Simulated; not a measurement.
# How long does CCSD(T) take for Rb3H3?

Rb3H3 has 6 atoms, and is taken here with a charge of −1 and with spin multiplicity 4, which need not be its ground state. A run at the CCSD(T)/def2-TZVPD level (126 basis functions) needed 49 s, on 4 threads of an Arm Neoverse V2, building on an earlier run. Every run below took under a minute.

Neighbour distances: H–H 0.75 Å. No bond of normal length joins its 5 pieces, which come within 2.44 Å. Single points, computed with an electronic-structure code. Settings: unrestricted; no search from other starts. Each run used 4 threads of an Arm Neoverse V2.

| Method | Basis | Energy (hartree) | Correlation energy (hartree) | Wall time | Notes |
| --- | --- | --- | --- | --- | --- |
| LDA | def2-TZVPD (126 functions) | −73.70902 | – | 1.0 s | core potential; started from an earlier run |
| PBE-D4 | def2-TZVPD (126 functions) | −74.10793 | – | 2.4 s | core potential; started from an earlier run |
| r²SCAN-D4 | def2-TZVPD (126 functions) | −74.09421 | – | 4.8 s | core potential; started from an earlier run |
| HF | STO-3G (69 functions) | −8724.15282 | – | 0.45 s |  |
| B3LYP-D4 | def2-TZVPD (126 functions) | −74.22471 | – | 2.9 s | core potential; started from an earlier run |
| r²SCANh-D4 | def2-TZVPD (126 functions) | −74.07943 | – | 5.5 s | core potential; started from an earlier run |
| ωB97M-V | def2-TZVPD (126 functions) | −73.83237 | – | 13 s | core potential; started from an earlier run |
| RPA@PBE | def2-TZVPD (126 functions) | −73.60169 | −0.50180 | 3.6 s | no frozen orbitals; core potential; started from an earlier run |
| CCSD(T) | def2-TZVPD (126 functions) | −73.41910 | −0.30277 | 49 s | no frozen orbitals; core potential; started from an earlier run |

No ratio to PBE-D4/def2-TZVPD is drawn for the higher levels, because of different settings or a start from an earlier run. The highest filled level lies above zero in at least one run, where the extra charge is then held only by the finite basis.

The CCSD(T)/def2-TZVPD run was launched with `dft run in.yaml --threads 4 --pin off --events-out ev --progress --plain --max-ram 3916MiB`.

Each time is the wall time of a single run on a shared host, where other jobs can slow it. The times of the program are those of a development build of December 2026. Results belong to these settings; their convergence is not shown here.
